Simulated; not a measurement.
C7H10O at 2 levels of theory: results, times and hardware

C7H10O (SMILES C=CC(C=C)C(=C)O) has 18 atoms, and is taken here as neutral and with spin multiplicity 1. A run at the r²SCAN-D4/def2-SVP level (162 basis functions) needed 2.8 s, on 2 threads of an Intel Xeon at 2.7 GHz. Every run below took under ten seconds.

Neighbour distances: C–O 1.36 Å, C–C 1.32 to 1.51 Å, O–H 0.96 Å, C–H 1.07 to 1.09 Å. Single points, run with an electronic-structure code. Each run used 2 threads of an Intel Xeon at 2.7 GHz.

Method     Basis                     Energy (hartree)  HOMO–LUMO gap (eV)  Wall time  Notes
r²SCAN-D4  def2-SVP (162 functions)  −347.44752        4.90                2.8 s      no search from other starts
HF         STO-3G (50 functions)     −341.36701        –                   0.39 s

No cost ratio is given, since the runs differ in settings.

The r²SCAN-D4/def2-SVP run was launched with:
    dft run input.yaml --threads 2 --pin off --max-ram 5220MiB --events-out events.jsonl --progress --plain --runs-dir runs

Times are wall-clock times, each measured once on a host shared with other jobs, which makes it rough. The program was a development build of December 2026, and later builds may differ in speed. Unless noted, its times include a search for a lower state from other starts. The results hold for the settings shown, and need not be converged.
